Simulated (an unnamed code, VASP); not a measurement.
How long does HSE06 take for Si24O48?

The system is a supercell of composition Si24O48. A run at the HSE06 level (72 atoms, 1×1×1 shifted k mesh) took 9.1 min in VASP, on one NVIDIA H100 GPU and 4 MPI ranks on an AMD EPYC 7R13 (Zen 3).

Cell: 72 atoms, edges of 9.902, 9.902 and 10.886 Å, angles of 90°, 90° and 120°, 12.84 Å³ per atom. Single points with forces and stress, run with VASP 6.6.1. Settings: plane waves to 520 eV with PAW (O, Si); a 1×1×1 shifted k mesh; no spin polarisation; symmetry off.

Method  Gap (eV)  Pressure (GPa)  Largest force (eV/Å)  Wall time  Hardware                                               Notes
PBEsol  2.39      0.8             0.252                 85 min     1 MPI rank, Intel Xeon Platinum 8259CL (Cascade Lake)  also fields on a grid
HSE06   4.06      −2.4            0.633                 9.1 min    1 × NVIDIA H100 + 4 MPI ranks, AMD EPYC 7R13 (Zen 3)   PRECFOCK = Fast

No ratio is drawn from the two times, since the runs differ in hardware and settings. The gap is 1.67 eV wider with HSE06 than with PBEsol. The time of HSE06 includes a first step with PBE, which took 2.0 min. A busy host probably lengthened the runs of PBEsol and HSE06.

Another structure of this composition: 72 atoms, edges of 8.389, 8.389 and 8.036 Å, angles of 90°, 7.85 Å³ per atom. Single point with forces, populations and analysis of states, run with the unnamed code. Settings: plane waves to 500 eV with PAW; a 1×1×1 shifted k mesh; no spin polarisation; symmetry off. r²SCAN result: gap 7.42 eV, largest force 0.068 eV/Å.

Each step of the HSE06 run was launched with:
    mpirun -np 4 vasp_std > vasp.out

Times are wall-clock times, each measured once on a shared host, where other jobs can slow it. Other jobs may have used the GPU too. The unnamed code was a development build of December 2026. Gaps lie between the cell's highest filled and lowest empty level on the k mesh. The 1×1×1 mesh is coarse, and a denser one would cost more. Results belong to these settings; their convergence is not shown here.
